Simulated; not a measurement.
# C4H5BBrN at 2 levels of theory: results, times and hardware

C4H5BBrN (SMILES NC1=CBC(Br)=C1) has 12 atoms, and is taken here as neutral and with spin multiplicity 1. A run at the r²SCAN-D4/def2-SVP level (141 basis functions) took 11 s, on 2 threads of an Intel Xeon at 2.5 GHz (Skylake/Cascade Lake). Every run below took under a minute.

Neighbour distances include: C–Br 1.89 Å, C–N 1.35 Å, C–C 1.33 to 1.49 Å, B–C 1.51 to 1.61 Å. Single points, run with an electronic-structure code. Each one ran with 2 threads of an Intel Xeon at 2.5 GHz (Skylake/Cascade Lake).
- r²SCAN-D4 (def2-SVP, 141 functions; no search from other starts): 11 s; energy −2808.52164 hartree, HOMO–LUMO gap 1.90 eV
- HF (STO-3G, 53 functions): 2.7 s; energy −2775.24495 hartree

No ratio is drawn from the two times, since the runs differ in settings.

The r²SCAN-D4/def2-SVP run was launched with `dft run input.yaml --threads 2 --pin off --max-ram 5220MiB --events-out events.jsonl --progress --plain --runs-dir runs`.

Times are wall-clock times, each measured once on a shared host, where other jobs can slow it. The times of the program are those of a development build of December 2026. Unless noted, its times include a search for a lower state from other starts. Results belong to these settings; their convergence is not shown here.
